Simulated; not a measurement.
What HF and r²SCAN cost for C3H2N

C3H2N (SMILES C#CN=[CH-]) has 6 atoms, and is taken here with a charge of −1 and with spin multiplicity 1. A run at the r²SCAN-D4/def2-SVPD level (96 basis functions) finished in 2.7 s, on 1 thread of an Intel Xeon at 2.5 GHz (Skylake/Cascade Lake). Every run below took under ten seconds.

Neighbour distances: C–N 1.30 to 1.31 Å, C–C 1.21 Å, C–H 1.05 to 1.19 Å. Single points, run with an electronic-structure code. Hardware for each run: 1 thread of an Intel Xeon at 2.5 GHz (Skylake/Cascade Lake).

Method     Basis                     Energy (hartree)  Wall time  Notes
r²SCAN-D4  def2-SVPD (96 functions)  −169.90499        2.7 s      no search from other starts
HF         STO-3G (22 functions)     −166.74806        0.27 s

No cost ratio is given, since the runs differ in settings.

The r²SCAN-D4/def2-SVPD run was launched with:
    dft run input.yaml --threads 1 --pin off --max-ram 2610MiB --events-out events.jsonl --progress --plain --runs-dir runs

Times are wall-clock times, each measured once on a shared host, where other jobs can slow it. The times of the program are those of a development build of December 2026. Unless noted, its times include a search for a lower state from other starts. Results belong to these settings; their convergence is not shown here.
